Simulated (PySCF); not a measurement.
# How long does PBE0 take for C6H10O2?

C6H10O2 (SMILES CC1CCCOC1=O) has 18 atoms, and is taken here as neutral and with spin multiplicity 1. An NMR calculation at the PBE0/pcSseg-1 level (186 basis functions) finished in 24 s in PySCF, on 1 thread of an Arm Neoverse V2. Every run below took under a minute.

Neighbour distances: C–O 1.20 to 1.42 Å, C–C 1.52 to 1.53 Å, C–H 1.09 to 1.10 Å. NMR calculations, computed with PySCF 2.14.0 (with in-house routines). Settings: density fitting. Hardware for each run: 1 thread of an Arm Neoverse V2.

| Method | Basis | Mean C shielding (ppm) | Mean H shielding (ppm) | HOMO–LUMO gap (eV) | Wall time | Notes |
| --- | --- | --- | --- | --- | --- | --- |
| PBE0 | pcSseg-1 (186 functions) | 125.6 | 29.51 | 7.75 | 24 s | also field gradients |
| WP04 | pcSseg-0 (92 functions) | 119.8 | 31.16 | 6.61 | 8.0 s |  |

No cost ratio is given, since the runs differ in settings.

Each time is the wall time of a single run on a host shared with other jobs, which makes it rough. Results belong to these settings; their convergence is not shown here.
